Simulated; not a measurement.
# Timings for Sn2SiH3: HF and r²SCAN

Sn2SiH3 (SMILES [Si]=[SnH][SnH2]) has 6 atoms, and is taken here as neutral and with spin multiplicity 2. A run at the r²SCAN-D4/def2-SVP level (85 basis functions) needed 7.2 s, on 1 thread of an Intel Xeon Platinum 8259CL (Cascade Lake). Every run below took under a minute.

Neighbour distances: Sn–Sn 2.92 Å, Sn–Si 2.54 Å, Sn–H 1.83 to 1.88 Å. Single points, run with an electronic-structure code. Settings: unrestricted. Each run used 1 thread of an Intel Xeon Platinum 8259CL (Cascade Lake).

| Method | Basis | Energy (hartree) | Wall time | Notes |
| --- | --- | --- | --- | --- |
| r²SCAN-D4 | def2-SVP (85 functions) | −719.80914 | 7.2 s | no search from other starts; core potential |
| HF | STO-3G (66 functions) | −12213.73854 | 53 s |  |

No cost ratio is given, since the runs differ in settings. ⟨S²⟩ of the unrestricted determinant reaches 0.94, against 0.75 for a pure spin state.

The r²SCAN-D4/def2-SVP run was launched with `dft run input.yaml --threads 1 --pin off --max-ram 2610MiB --events-out events.jsonl --progress --plain --runs-dir runs`.

Each time is the wall time of a single run on a host shared with other jobs, which makes it rough. The program was a development build of December 2026, and later builds may differ in speed. Unless noted, its times include a search for a lower state from other starts. Results belong to these settings; their convergence is not shown here.
